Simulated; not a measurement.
What PBE and r²SCAN cost for RbK26Cl27

The system is a supercell of composition RbK26Cl27. A run at the r²SCAN level (54 atoms, 2×2×2 k mesh) needed 93 s, on 4 threads of an Arm Neoverse V1. Every run below took under five minutes.

Starting cell: 54 atoms, edges of 13.349 Å, angles of 60°, 31.15 Å³ per atom. Relaxation of the atoms, computed with an electronic-structure code. Further output: populations, fields on a grid and field gradients. Settings: plane waves to 420 eV with PAW; a 2×2×2 k mesh; no spin polarisation. PBE took 1.7 min on 4 threads of an Arm Neoverse V1. Result: gap 5.20 eV.

Cell: 54 atoms, edges of 13.349 Å, angles of 60°, 31.15 Å³ per atom. Its atoms' positions may differ from those above. Single point with forces, stress, populations and field gradients, computed with an electronic-structure code. Settings: plane waves to 500 eV with PAW; a 2×2×2 k mesh; no spin polarisation. r²SCAN took 93 s on 4 threads of an Arm Neoverse V1. Result: gap 5.83 eV, pressure 0.1 GPa, largest force 0.026 eV/Å.

The r²SCAN run was launched with:
    dft run input.yaml --threads 4 --pin off --max-ram 8192MiB --backend cpu --events-out ev --progress --plain --runs-dir out

Times are wall-clock times, each measured once on a host shared with other jobs, which makes it rough. The program was a development build of December 2026, and later builds may differ in speed. Gaps lie between the cell's highest filled and lowest empty level on the k mesh. The results hold for the settings shown, and need not be converged.
